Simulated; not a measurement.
# CHFSSe at 2 levels of theory: results, times and hardware

CHFSSe (SMILES F[Se]C=S) has 5 atoms, and is taken here as neutral and with spin multiplicity 1. A run at the r²SCAN-D4/def2-SVP level (83 basis functions) needed 2.2 s, on 1 thread of an Arm Neoverse V2.

Neighbour distances: Se–F 1.82 Å, C–Se 1.86 Å, C–S 1.62 Å, C–H 1.09 Å. Single points, run with an electronic-structure code. Each one ran with 1 thread of an Arm Neoverse V2.
- r²SCAN-D4 (def2-SVP, 83 functions; no search from other starts): 2.2 s; energy −2937.62486 hartree
- HF (STO-3G, 38 functions): 0.24 s; energy −2902.66315 hartree

No cost ratio is given, since the runs differ in settings.

The r²SCAN-D4/def2-SVP run was launched with `dft run input.yaml --threads 1 --pin off --max-ram 2610MiB --events-out events.jsonl --progress --plain --runs-dir runs`.

Each time is the wall time of a single run on a shared host, where other jobs can slow it. The times of the program are those of a development build of December 2026. Unless noted, its times include a search for a lower state from other starts. The results hold for the settings shown, and need not be converged.
